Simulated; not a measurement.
# Timings for C4H9ClFGa: LDA, CCSD(T) and more

C4H9ClFGa (SMILES C[C](C)(C)[Ga]([F])[Cl]) has 16 atoms, and is taken here as neutral and with spin multiplicity 1. A run at the CCSD(T)/def2-TZVPP level (371 basis functions) finished in 22 s, on one NVIDIA H100 GPU and 2 threads of an AMD EPYC 7R13 (Zen 3).

Neighbour distances include: Ga–Cl 2.14 Å, Ga–F 1.76 Å, Ga–C 1.98 Å, C–C 1.52 to 1.53 Å. Single points, run with an electronic-structure code. Each one ran with one NVIDIA H100 GPU and 2 threads of an AMD EPYC 7R13 (Zen 3).

| Method | Basis | Energy (hartree) | Correlation energy (hartree) | HOMO–LUMO gap (eV) | Dipole (D) | Wall time | Notes |
| --- | --- | --- | --- | --- | --- | --- | --- |
| LDA | def2-TZVPP (371 functions) | −2636.32366 | – | 4.92 | – | 3.8 s |  |
| BLYP-D4 | def2-TZVPP (371 functions) | −2642.96211 | – | 5.03 | – | 4.2 s |  |
| B97M-V | def2-TZVPP (371 functions) | −2642.45338 | – | 5.42 | – | 6.5 s |  |
| r²SCAN-D4 | def2-TZVPP (371 functions) | −2642.79647 | – | 5.54 | 3.54 | 4.5 s | also forces |
| HSE06-D4 | def2-TZVPP (371 functions) | −2642.26507 | – | 6.29 | – | 4.5 s |  |
| LC-ωPBE | def2-TZVPP (371 functions) | −2642.44636 | – | 11.76 | – | 4.5 s |  |
| PBE0-D4 | def2-TZVPP (371 functions) | −2642.28807 | – | 7.06 | – | 4.5 s |  |
| B2PLYP | def2-TZVPP (371 functions) | −2642.27296 | – | – | – | 3.9 s | 19 frozen orbitals |
| MP2 | def2-QZVPP (714 functions) | −2640.89595 | −1.70524 | – | – | 15 s | 19 frozen orbitals |
| RPA@PBE | def2-TZVPP (371 functions) | −2641.22964 | −2.19898 | – | – | 6.5 s | 19 frozen orbitals |
| CCSD(T) | def2-TZVPP (371 functions) | −2640.60183 | −1.47590 | – | – | 22 s | 19 frozen orbitals |

No ratio to LDA/def2-TZVPP is drawn for the higher levels, because of different settings or a GPU on a shared host.

The CCSD(T)/def2-TZVPP run was launched with `dft run in.yaml --threads 2 --pin off --events-out ev --progress --plain --max-ram 22528MiB --backend cuda --devices 0, --max-vram 18GiB`.

Times are wall-clock times, each measured once on a shared host, where other jobs can slow it. Other jobs may have used the GPU too. The times of the program are those of a development build of December 2026. Unless noted, its times include a search for a lower state from other starts. Results belong to these settings; their convergence is not shown here.
